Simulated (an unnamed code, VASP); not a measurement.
# What PBE and HSE06 cost for Sc2AsP

The system is a crystal of composition Sc2AsP. A run at the HSE06 level (4 atoms, 4×4×4 k mesh) finished in 20 s in the unnamed code, on 4 threads of an Arm Neoverse V1.

Cell: 4 atoms, space group R-3m, edges of 6.617 Å, angles of 33.5°, 19.64 Å³ per atom. Single points with forces and stress, run with the unnamed code. Settings: no spin polarisation.
- PBE (plane waves to 420 eV with PAW; 6×6×6 mesh; also fields on a grid): 1.9 s on 4 threads of an Arm Neoverse V1; no gap, pressure 0.1 GPa, largest force 0.084 eV/Å
- r²SCAN (plane waves to 500 eV with PAW; 8×8×8 mesh; also bands on a path and fields on a grid): 34 s on 2 threads of an Intel Xeon at 2.5 GHz (Skylake/Cascade Lake); no gap, pressure 0.0 GPa, largest force 0.003 eV/Å
- HSE06 (plane waves to 420 eV with PAW; 4×4×4 mesh): 20 s on 4 threads of an Arm Neoverse V1; pressure −0.4 GPa, largest force 0.012 eV/Å

No ratio to PBE is drawn for r²SCAN or HSE06, since the runs differ in hardware or settings.

Starting cell: 4 atoms, space group R-3m, edges of 6.599 Å, angles of 33.7°, 19.65 Å³ per atom. Relaxation of cell and atoms, run with VASP 6.6.1. Settings: plane waves to 550 eV with PAW (As, P, Sc_sv); an 8×8×8 k mesh; no spin polarisation; r²SCAN. Result: relaxed volume 19.72 Å³/atom, no gap.

The HSE06 run was launched with `dft run input.yaml --threads 4 --pin off --max-ram 3686MiB --backend cpu --events-out ev --progress --plain --runs-dir out`.

Times are wall-clock times, each measured once on a shared host, where other jobs can slow it. The unnamed code was a development build of December 2026, and later builds may differ in speed. Results belong to these settings; their convergence is not shown here.
